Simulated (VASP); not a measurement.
# BaHfO3 at 2 levels of theory: results, times and hardware

The system is a periodic cell of composition BaHfO3. A run at the HSE06 level (40 atoms, 1×1×1 k mesh) took 23 min in VASP, with 1 MPI rank on an Intel Xeon Platinum 8481C (Sapphire Rapids).

Cell: 40 atoms, edges of 8.315 Å, angles of 90°, 14.37 Å³ per atom. Single points with forces and stress, computed with VASP 6.6.1. Settings: plane waves to 520 eV with PAW (Ba_sv, Hf_pv, O); no spin polarisation.
- PBEsol (1×1×1 shifted mesh; symmetry off): 18 min with 1 MPI rank on an Intel Xeon (Emerald Rapids); gap 4.34 eV, pressure −0.4 GPa, largest force 0.023 eV/Å
- HSE06 (1×1×1 mesh; PRECFOCK = Fast): 23 min with 1 MPI rank on an Intel Xeon Platinum 8481C (Sapphire Rapids); gap 4.95 eV, pressure 2.6 GPa, largest force 0.032 eV/Å

No cost ratio is given, since the runs differ in hardware and settings. The time of HSE06 includes a first step with PBE, which took 6.1 min.

Each step of the HSE06 run was launched with `mpirun -np 1 vasp_gam > vasp.out`.

Times are wall-clock times, each measured once on a host shared with other jobs, which makes it rough. Gaps are read on the k mesh, which can miss the band edges. The 1×1×1 mesh is coarse, and a denser one would cost more. Results belong to these settings; their convergence is not shown here.
